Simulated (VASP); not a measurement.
# What PBE and r²SCANh cost for BeW16Se36

The system is a supercell of composition BeW16Se36 with a charge of −4 per cell. A run at the r²SCANh level (53 atoms, 1×1×1 k mesh) needed 19 min in VASP, on one NVIDIA H100 GPU and 4 MPI ranks on an AMD EPYC 7R13 (Zen 3).

Cell: 53 atoms, edges of 9.750, 9.750 and 12.826 Å, angles of 90°, 90° and 120°, 19.92 Å³ per atom. Single points with forces and stress, run with VASP 6.6.1. Settings: a 1×1×1 k mesh; no spin polarisation.
- PBE (plane waves to 520 eV with PAW (Be, Se, W_sv); also fields on a grid): 14 min with 1 MPI rank on an Intel Xeon; largest force 0.060 eV/Å
- r²SCANh (plane waves to 580 eV with PAW (Be, Se, W_sv); PRECFOCK = Fast): 19 min on one NVIDIA H100 GPU and 4 MPI ranks on an AMD EPYC 7R13 (Zen 3); largest force 0.540 eV/Å

No ratio is drawn from the two times, since the runs differ in hardware and settings. The time of r²SCANh includes a first step with PBE, which took 4.3 min. A busy host probably lengthened the run of r²SCANh.

Each step of the r²SCANh run was launched with `mpirun -np 4 vasp_gam > vasp.out`.

Each time is the wall time of a single run on a shared host, where other jobs can slow it. Other jobs may have used the GPU too. The 1×1×1 mesh is coarse, and a denser one would cost more. The results hold for the settings shown, and need not be converged.
